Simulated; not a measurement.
# The cost of calculations on C2H4Te

C2H4Te has 7 atoms, and is taken here as neutral and with spin multiplicity 1. A run at the CCSD(T)/def2-TZVPP level (168 basis functions) finished in 56 s, on 2 threads of an Arm Neoverse V1. Every run below took under a minute.

Neighbour distances: C–Te 1.96 Å, C–C 1.48 Å, C–H 1.09 to 1.10 Å. Single points, run with an electronic-structure code. Settings: def2-TZVPP (168 functions); core potential. Each run used 2 threads of an Arm Neoverse V1.

| Method | Energy (hartree) | Correlation energy (hartree) | HOMO–LUMO gap (eV) | Wall time | Notes |
| --- | --- | --- | --- | --- | --- |
| PBE-D4 | −346.52265 | – | – | 2.1 s |  |
| r²SCAN-D4 | −346.68804 | – | – | 3.5 s |  |
| B3LYP-D4 | −346.73631 | – | – | 2.4 s |  |
| PBE0-D4 | −346.54730 | – | 3.17 | 2.5 s |  |
| ωB97M-V | −346.55576 | – | – | 8.0 s |  |
| CCSD(T) | −345.88057 | −0.83035 | – | 56 s | 6 frozen orbitals |

At the same numerical settings on the same kind of machine, r²SCAN-D4 took about 1.7 times as long as PBE-D4, ωB97M-V about 3.8 times and CCSD(T) about 26 times.

The CCSD(T) run was launched with `dft run in.yaml --threads 2 --pin off --events-out ev --progress --plain --max-ram 4352MiB`.

Each time is the wall time of a single run on a shared host, where other jobs can slow it. The program was a development build of December 2026, and later builds may differ in speed. Unless noted, its times include a search for a lower state from other starts. Results belong to these settings; their convergence is not shown here.
